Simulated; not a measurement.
# C6H7N at 4 levels of theory: results, times and hardware

C6H7N (SMILES C=Cc1ccc[nH]1) has 14 atoms, and is taken here as neutral and with spin multiplicity 1. A run at the CCSD(T)/def2-SVP level (133 basis functions) finished in 53 s, on 2 threads of an Intel Xeon at 2.5 GHz (Skylake/Cascade Lake). Every run below took under a minute.

Neighbour distances: C–N 1.37 to 1.38 Å, C–C 1.34 to 1.45 Å, N–H 1.01 Å, C–H 1.09 Å. Single points, computed with an electronic-structure code. Each one ran with 2 threads of an Intel Xeon at 2.5 GHz (Skylake/Cascade Lake).

| Method | Basis | Energy (hartree) | Correlation energy (hartree) | HOMO–LUMO gap (eV) | Dipole (D) | Wall time | Notes |
| --- | --- | --- | --- | --- | --- | --- | --- |
| PBE0 | def2-SVPD (196 functions) | −287.04456 | – | 5.15 | 1.36 | 16 s | also forces |
| MP2 | def2-TZVPP (315 functions) | −286.96776 | −1.16453 | – | – | 29 s | 7 frozen orbitals |
| CCSD(T) | def2-SVP (133 functions) | −286.53467 | −1.04489 | – | – | 53 s | 7 frozen orbitals |

No ratio to PBE0/def2-SVPD is drawn for MP2/def2-TZVPP or CCSD(T)/def2-SVP, since the runs differ in settings.

Another geometry was used too. Neighbour distances: C–N 1.35 to 1.37 Å, C–C 1.33 to 1.44 Å, N–H 1.01 Å, C–H 1.07 to 1.08 Å. Single point, run with an electronic-structure code. Settings: def2-SVP (133 functions); no search from other starts. r²SCAN-D4 took 5.4 s on 2 threads of an Intel Xeon at 2.5 GHz (Skylake/Cascade Lake). Result: energy −287.19769 hartree, HOMO–LUMO gap 3.82 eV.

The CCSD(T)/def2-SVP run was launched with `dft run input.yaml --threads 2 --pin off --max-ram 5220MiB --events-out events.jsonl --progress --plain --runs-dir runs`.

Each time is the wall time of a single run on a shared host, where other jobs can slow it. The program was a development build of December 2026, and later builds may differ in speed. Unless noted, its times include a search for a lower state from other starts. Results belong to these settings; their convergence is not shown here.
